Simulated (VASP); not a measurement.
# What PBE and r²SCAN cost for Na3LuO4

The system is a crystal of composition Na3LuO4. A run at the r²SCAN level (16 atoms, 5×5×5 k mesh) finished in 16 min in VASP, on one NVIDIA H100 GPU and 1 MPI rank on an AMD EPYC 7R13 (Zen 3).

Cell: 16 atoms, space group Fmmm, edges of 5.775, 5.775 and 7.337 Å, angles of 104.7°, 104.7° and 110.8°, 12.79 Å³ per atom. Single point with forces, stress and fields on a grid, run with VASP 6.6.1. Settings: plane waves to 520 eV with PAW (Lu, Na_pv, O); a 5×5×5 k mesh; no spin polarisation. r²SCAN took 16 min on one NVIDIA H100 GPU and 1 MPI rank on an AMD EPYC 7R13 (Zen 3). Result: no gap, pressure −0.9 GPa, largest force 2.429 eV/Å.

The forces show that the atoms are well away from equilibrium. The time of r²SCAN includes a first step with PBE, which took 7.4 min. A busy host probably lengthened the run of r²SCAN.

Another cell: 16 atoms, space group Fmmm, edges of 5.830, 5.830 and 7.407 Å, angles of 104.7°, 104.7° and 110.8°, 13.16 Å³ per atom. Single point with forces and stress, computed with VASP 6.6.1. Settings: plane waves to 600 eV with PAW (Lu, Na_pv, O); a 5×5×5 k mesh; no spin polarisation. PBE took 17 min with 1 MPI rank on an AMD EPYC (Zen 5). Result: no gap, pressure 0.0 GPa, largest force 2.297 eV/Å.

The forces show that the atoms are well away from equilibrium.

Each step of the r²SCAN run was launched with `mpirun -np 1 vasp_std > vasp.out`.

Times are wall-clock times, each measured once on a host shared with other jobs, which makes it rough. Other jobs may have used the GPU too. The results hold for the settings shown, and need not be converged.
